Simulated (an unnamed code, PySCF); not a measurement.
# The cost of calculations on CH5ClGe

CH5ClGe has 8 atoms, and is taken here as neutral and with spin multiplicity 1. A run at the CCSD(T)/def2-TZVPP level (191 basis functions) needed 71 s in the unnamed code, on 4 threads of an Intel Xeon at 2.5 GHz, building on an earlier run.

Neighbour distances: Ge–Cl 2.18 Å, Ge–C 1.95 Å, Ge–H 1.54 Å, C–H 1.09 Å. Single points, run with the unnamed code. Settings: no search from other starts; started from an earlier run. Hardware for each run: 4 threads of an Intel Xeon at 2.5 GHz.

| Method | Basis | Energy (hartree) | Correlation energy (hartree) | HOMO–LUMO gap (eV) | Wall time | Notes |
| --- | --- | --- | --- | --- | --- | --- |
| LDA | def2-TZVP (146 functions) | −2573.33338 | – | 6.06 | 3.8 s |  |
| PBE-D4 | def2-TZVP (146 functions) | −2577.82689 | – | 6.22 | 3.6 s |  |
| r²SCAN-D4 | def2-TZVP (146 functions) | −2578.32624 | – | 6.89 | 5.5 s |  |
| HF | def2-TZVP (146 functions) | −2575.72383 | – | 14.98 | 3.3 s |  |
| B3LYP-D4 | def2-TZVP (146 functions) | −2578.46735 | – | 7.98 | 3.8 s |  |
| PBE0-D4 | def2-TZVP (146 functions) | −2577.93037 | – | 8.52 | 4.3 s |  |
| r²SCAN0-D4 | def2-TZVP (146 functions) | −2578.30267 | – | 8.93 | 6.5 s |  |
| B2PLYP | def2-TZVP (146 functions) | −2577.84535 | – | – | 8.6 s | 15 frozen orbitals |
| MP2 | def2-TZVP (146 functions) | −2576.33534 | −0.61148 | – | 6.5 s | 15 frozen orbitals |
| RPA@PBE | def2-TZVP (146 functions) | −2576.68550 | −1.01054 | – | 10 s | 15 frozen orbitals |
| CCSD(T) | def2-TZVPP (191 functions) | −2576.41827 | −0.69290 | – | 71 s | 15 frozen orbitals |

No ratio to PBE-D4/def2-TZVP is drawn for the higher levels, because of different settings or a start from an earlier run.

Another geometry was used too. Neighbour distances: Ge–Cl 2.10 Å, Ge–C 1.97 Å, Ge–H 1.51 Å, C–H 1.09 Å. Single points, computed with PySCF 2.14.0. Each run used 1 thread of an Arm Neoverse V1.

| Method | Basis | Energy (hartree) | Correlation energy (hartree) | HOMO–LUMO gap (eV) | Dipole (D) | Notes |
| --- | --- | --- | --- | --- | --- | --- |
| BLYP | 6-31G (59 functions) | −2577.95702 | – | 6.41 | 2.80 | also forces |
| HF | def2-SVP (89 functions) | −2575.25380 | – | 15.63 | 2.19 | also forces |
| PBE0 | def2-SVP (89 functions) | −2577.45709 | – | 9.12 | 2.05 | also forces |
| CCSD(T) | cc-pVDZ (84 functions) | −2576.11929 | −0.45606 | – | – | 15 frozen orbitals |

The CCSD(T)/def2-TZVPP run was launched with `dft run in.yaml --threads 4 --pin off --events-out ev --progress --plain --max-ram 3916MiB`.

Each time is the wall time of a single run on a shared host, where other jobs can slow it. The times of the unnamed code are those of a development build of December 2026. Results belong to these settings; their convergence is not shown here.
